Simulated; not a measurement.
# PtBr2: results and run times by method

The system is a crystal of composition PtBr2. A run at the r²SCAN level (6 atoms, 8×8×4 k mesh) took 70 s, on 1 thread of an Intel Xeon at 2.7 GHz.

Cell: 6 atoms, space group Cmcm, edges of 7.585, 7.585 and 9.102 Å, angles of 90°, 90° and 27.7°, 40.56 Å³ per atom. Single points with forces and stress, computed with an electronic-structure code. Settings: an 8×8×4 k mesh; no spin polarisation. Each run used 1 thread of an Intel Xeon at 2.7 GHz.
- PBE (plane waves to 420 eV with PAW; also bands on a path, DOS, Bader charges and populations): 4.2 min; gap 0.85 eV, pressure 0.0 GPa, largest force 0.002 eV/Å
- r²SCAN (plane waves to 500 eV with PAW): 70 s; gap 1.17 eV, pressure −0.9 GPa, largest force 0.131 eV/Å

No ratio is drawn from the two times, since the runs differ in settings.

The r²SCAN run was launched with `dft run input.yaml --threads 1 --pin off --max-ram 2560MiB --backend cpu --events-out ev --progress --plain --runs-dir out`.

Times are wall-clock times, each measured once on a host shared with other jobs, which makes it rough. The times of the program are those of a development build of December 2026. Gaps are read on the k mesh, which can miss the band edges. The results hold for the settings shown, and need not be converged.
